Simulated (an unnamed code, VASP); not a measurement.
What HSE06 cost for Ge2Sb2Te5

The system is a crystal of composition Ge2Sb2Te5. A run at the HSE06 level (9 atoms, 6×6×2 k mesh) took 70 s in the unnamed code, on 8 threads of an Intel Xeon Platinum 8488C (Sapphire Rapids).

Cell: 9 atoms, space group R-3m, edges of 4.175, 4.175 and 17.770 Å, angles of 96.7°, 83.3° and 120°, 29.54 Å³ per atom. Single point, computed with the unnamed code. Settings: plane waves to 420 eV with PAW; a 6×6×2 k mesh; no spin polarisation. HSE06 took 70 s on 8 threads of an Intel Xeon Platinum 8488C (Sapphire Rapids). Result: no gap.

Another cell: 9 atoms, space group R-3m, edges of 4.208, 4.208 and 17.387 Å, angles of 96.9°, 83.1° and 120°, 29.34 Å³ per atom. Single point with forces, stress and populations, computed with VASP 6.6.1. Settings: plane waves to 520 eV with PAW (Ge_d, Sb, Te); an 8×8×2 k mesh; noncollinear spin; PBEsol+SOC. Result: pressure 0.2 GPa, largest force 0.043 eV/Å.

A busy host probably lengthened the run of PBEsol+SOC.

The HSE06 run was launched with:
    dft run input.yaml --threads 8 --pin off --max-ram 28672MiB --backend cpu --events-out ev --progress --plain --runs-dir out

Times are wall-clock times, each measured once on a shared host, where other jobs can slow it. The unnamed code was a development build of December 2026, and later builds may differ in speed. Results belong to these settings; their convergence is not shown here.
